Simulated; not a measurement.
What r²SCAN and CCSD(T) cost for C4H8B2

C4H8B2 (SMILES BC1BC=CC1) has 14 atoms, and is taken here as neutral and with spin multiplicity 1. A run at the CCSD(T)/def2-SVP level (124 basis functions) finished in 20 s, on 2 threads of an Intel Xeon at 2.7 GHz.

Neighbour distances: C–C 1.36 to 1.54 Å, B–C 1.54 to 1.60 Å, C–H 1.09 to 1.11 Å, B–H 1.21 Å. Single points, run with an electronic-structure code. Each one ran with 2 threads of an Intel Xeon at 2.7 GHz.

Method   Basis                       Energy (hartree)  Correlation energy (hartree)  Wall time  Notes
MP2      def2-TZVPP (298 functions)  −206.38558        −0.84900                      15 s       6 frozen orbitals
CCSD(T)  def2-SVP (124 functions)    −206.10757        −0.79163                      20 s       6 frozen orbitals

No ratio is drawn from the two times, since the runs differ in settings.

Another geometry was used too. Neighbour distances: C–C 1.34 to 1.54 Å, B–C 1.53 to 1.60 Å, C–H 1.08 to 1.09 Å, B–H 1.17 Å. Single point, computed with an electronic-structure code. Settings: def2-SVP (124 functions); no search from other starts. r²SCAN-D4 took 2.9 s on 2 threads of an Intel Xeon at 2.7 GHz. Result: energy −206.60768 hartree.

The CCSD(T)/def2-SVP run was launched with:
    dft run input.yaml --threads 2 --pin off --max-ram 4350MiB --events-out events.jsonl --progress --plain --runs-dir runs

Times are wall-clock times, each measured once on a host shared with other jobs, which makes it rough. The times of the program are those of a development build of December 2026. Unless noted, its times include a search for a lower state from other starts. The results hold for the settings shown, and need not be converged.
